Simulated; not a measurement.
# What PBE and CCSD(T) cost for C2H5CuS

C2H5CuS has 9 atoms, and is taken here as neutral and with spin multiplicity 1. A run at the CCSD(T)/def2-TZVPP level (238 basis functions) finished in 7.3 min, on 4 threads of an Arm Neoverse V1, building on an earlier run. Every run below took under ten minutes.

Neighbour distances include: Cu–S 2.14 Å, Cu–C 2.05 Å, C–C 1.37 Å, S–H 1.35 Å. Single points, run with an electronic-structure code. Settings: no search from other starts; started from an earlier run. Hardware for each run: 4 threads of an Arm Neoverse V1.

| Method | Basis | Energy (hartree) | Correlation energy (hartree) | HOMO–LUMO gap (eV) | Wall time | Notes |
| --- | --- | --- | --- | --- | --- | --- |
| BLYP-D4 | def2-TZVP (174 functions) | −2118.08114 | – | 2.55 | 1.7 s |  |
| PBE-D4 | def2-TZVP (174 functions) | −2117.49855 | – | 2.59 | 1.8 s |  |
| B97M-V | def2-TZVP (174 functions) | −2117.57353 | – | 2.86 | 8.0 s |  |
| r²SCAN-D4 | def2-TZVP (174 functions) | −2117.92977 | – | 2.88 | 3.8 s |  |
| HF | def2-TZVP (174 functions) | −2115.15240 | – | 9.98 | 1.4 s |  |
| B3LYP-D4 | def2-TZVP (174 functions) | −2118.09235 | – | 3.93 | 2.5 s |  |
| BHLYP-D4 | def2-TZVP (174 functions) | −2117.88855 | – | 6.11 | 2.6 s |  |
| CAM-B3LYP-D4 | def2-TZVP (174 functions) | −2118.07837 | – | 6.60 | 2.9 s |  |
| MP2 | def2-TZVP (174 functions) | −2116.12806 | −0.97565 | – | 1.9 s | 16 frozen orbitals |
| RPA@PBE | def2-TZVP (174 functions) | −2116.49195 | −1.42229 | – | 3.5 s | 16 frozen orbitals |
| CCSD(T) | def2-TZVPP (238 functions) | −2116.23510 | −1.07941 | – | 7.3 min | 16 frozen orbitals |

No ratio to PBE-D4/def2-TZVP is drawn for the higher levels, because of different settings or a start from an earlier run.

The CCSD(T)/def2-TZVPP run was launched with `dft run in.yaml --threads 4 --pin off --events-out ev --progress --plain --max-ram 3916MiB`.

Each time is the wall time of a single run on a shared host, where other jobs can slow it. The times of the program are those of a development build of December 2026. The results hold for the settings shown, and need not be converged.
